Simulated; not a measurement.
# Timings for CH4MoO2S2: r²SCAN, CCSD(T) and more

CH4MoO2S2 has 10 atoms, and is taken here as neutral and with spin multiplicity 1. A run at the CCSD(T)/def2-SVP level (129 basis functions) took 20 s, on 2 threads of an AMD EPYC 9R45 (Zen 5).

Neighbour distances include: Mo–S 2.09 to 2.32 Å, Mo–O 1.85 to 1.88 Å, Mo–C 2.12 Å, S–O 1.70 Å. Single points, run with an electronic-structure code. Settings: core potential. Each run used 2 threads of an AMD EPYC 9R45 (Zen 5).

| Method | Basis | Energy (hartree) | Correlation energy (hartree) | Wall time | Notes |
| --- | --- | --- | --- | --- | --- |
| MP2 | def2-TZVPP (289 functions) | −1054.26845 | −1.64119 | 7.8 s | 13 frozen orbitals |
| CCSD(T) | def2-SVP (129 functions) | −1053.35493 | −1.28156 | 20 s | 13 frozen orbitals |

No cost ratio is given, since the runs differ in settings.

Another geometry was used too. Neighbour distances include: Mo–S 2.15 to 2.31 Å, Mo–O 1.75 to 1.87 Å, Mo–C 2.17 Å, S–O 1.63 Å. Single point, computed with an electronic-structure code. Settings: def2-SVP (129 functions); no search from other starts; core potential. r²SCAN-D4 took 1.9 s on 2 threads of an AMD EPYC 9R45 (Zen 5). Result: energy −1055.12569 hartree, HOMO–LUMO gap 2.03 eV.

The CCSD(T)/def2-SVP run was launched with `dft run input.yaml --threads 2 --pin off --max-ram 6090MiB --events-out events.jsonl --progress --plain --runs-dir runs`.

Times are wall-clock times, each measured once on a host shared with other jobs, which makes it rough. The program was a development build of December 2026, and later builds may differ in speed. Unless noted, its times include a search for a lower state from other starts. The results hold for the settings shown, and need not be converged.
